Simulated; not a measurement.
# Timings for C3H9FSSi2: HF and r²SCAN

C3H9FSSi2 (SMILES C=C(F)C[SiH2]S[SiH3]) has 16 atoms, and is taken here as neutral and with spin multiplicity 1. A run at the r²SCAN-D4/def2-SVP level (155 basis functions) finished in 2.5 s, on 4 threads of an Arm Neoverse V1. Every run below took under ten seconds.

Neighbour distances include: Si–S 2.15 Å, Si–C 1.92 Å, C–F 1.36 Å, C–C 1.32 to 1.48 Å. Single points, computed with an electronic-structure code. Each run used 4 threads of an Arm Neoverse V1.

| Method | Basis | Energy (hartree) | Wall time | Notes |
| --- | --- | --- | --- | --- |
| r²SCAN-D4 | def2-SVP (155 functions) | −1196.11466 | 2.5 s | no search from other starts |
| HF | STO-3G (56 functions) | −1179.90065 | 0.24 s |  |

No cost ratio is given, since the runs differ in settings.

The r²SCAN-D4/def2-SVP run was launched with `dft run input.yaml --threads 4 --pin off --max-ram 7830MiB --events-out events.jsonl --progress --plain --runs-dir runs`.

Each time is the wall time of a single run on a host shared with other jobs, which makes it rough. The program was a development build of December 2026, and later builds may differ in speed. Unless noted, its times include a search for a lower state from other starts. The results hold for the settings shown, and need not be converged.
